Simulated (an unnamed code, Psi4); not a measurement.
# How long does PBE0 take for CH5GaN?

CH5GaN has 8 atoms, and is taken here as neutral and with spin multiplicity 2. A run at the PBE0-D4/def2-TZVP level (140 basis functions) needed 25 s in Psi4, on 1 thread of an AMD EPYC 7R43 (Zen 3).

Neighbour distances include: Ga–N 1.82 Å, Ga–C 1.96 Å, Ga–H 1.57 Å, N–H 1.01 Å. Single point, computed with Psi4 1.11. Settings: def2-TZVP (140 functions); unrestricted; density fitting. PBE0-D4 took 25 s on 1 thread of an AMD EPYC 7R43 (Zen 3). Result: energy −2020.30988 hartree, dipole 0.75 D.

Another geometry was used too. Neighbour distances include: Ga–N 1.86 Å, Ga–C 1.98 Å, Ga–H 1.58 Å, N–H 1.03 Å. Single point, run with the unnamed code. Settings: def2-TZVP (140 functions); unrestricted; PBE. Result: energy −2020.27098 hartree.

The PBE0-D4 run was launched with `python job.py`.

Times are wall-clock times, each measured once on a shared host, where other jobs can slow it. The results hold for the settings shown, and need not be converged.
